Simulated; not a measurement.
# How long does r²SCAN take for Si2N2H5?

Si2N2H5 (SMILES N[SiH][N][SiH2]) has 9 atoms, and is taken here as neutral and with spin multiplicity 2. A run at the r²SCAN-D4/def2-SVP level (89 basis functions) finished in 3.0 s, on 2 threads of an Arm Neoverse V1.

Neighbour distances: Si–N 1.64 to 1.73 Å, Si–H 1.45 to 1.46 Å, N–H 1.01 Å. Single points, computed with an electronic-structure code. Settings: unrestricted. Each one ran with 2 threads of an Arm Neoverse V1.

| Method | Basis | Energy (hartree) | Wall time | Notes |
| --- | --- | --- | --- | --- |
| r²SCAN-D4 | def2-SVP (89 functions) | −691.08577 | 3.0 s | no search from other starts |
| HF | STO-3G (33 functions) | −681.50032 | 0.16 s |  |

No ratio is drawn from the two times, since the runs differ in settings. ⟨S²⟩ of the unrestricted determinant reaches 1.21, against 0.75 for a pure spin state.

The r²SCAN-D4/def2-SVP run was launched with `dft run input.yaml --threads 2 --pin off --max-ram 4350MiB --events-out events.jsonl --progress --plain --runs-dir runs`.

Times are wall-clock times, each measured once on a host shared with other jobs, which makes it rough. The times of the program are those of a development build of December 2026. Unless noted, its times include a search for a lower state from other starts. The results hold for the settings shown, and need not be converged.
